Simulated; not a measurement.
# Timings for CH3MgSSi: r²SCAN, CCSD(T) and more

CH3MgSSi (SMILES [CH3][Mg][Si]#[S+]) has 7 atoms, and is taken here with a charge of +1 and with spin multiplicity 1. A run at the CCSD(T)/def2-TZVP level (155 basis functions) took 27 s, on 2 threads of an Intel Xeon at 2.7 GHz. Every run below took under a minute.

Neighbour distances: Si–S 1.99 Å, Mg–Si 2.89 Å, Mg–C 2.08 Å, C–H 1.09 Å. Single points, run with an electronic-structure code. Each one ran with 2 threads of an Intel Xeon at 2.7 GHz.

| Method | Basis | Energy (hartree) | Wall time | Notes |
| --- | --- | --- | --- | --- |
| r²SCAN-D4 | def2-SVP (83 functions) | −926.99495 | 1.6 s | no search from other starts |
| HF | STO-3G (35 functions) | −914.89510 | 0.21 s |  |

No cost ratio is given, since the runs differ in settings.

Another geometry was used too. Neighbour distances: Si–S 1.91 Å, Mg–Si 2.84 Å, Mg–C 2.06 Å, C–H 1.10 Å. Single point, run with an electronic-structure code. Settings: def2-TZVP (155 functions). CCSD(T) (12 frozen orbitals) took 27 s on 2 threads of an Intel Xeon at 2.7 GHz. Result: energy −926.18040 hartree, correlation energy −0.69421 hartree.

The CCSD(T)/def2-TZVP run was launched with `dft run input.yaml --threads 2 --pin off --max-ram 4350MiB --events-out events.jsonl --progress --plain --runs-dir runs`.

Times are wall-clock times, each measured once on a shared host, where other jobs can slow it. The program was a development build of December 2026, and later builds may differ in speed. Unless noted, its times include a search for a lower state from other starts. The results hold for the settings shown, and need not be converged.
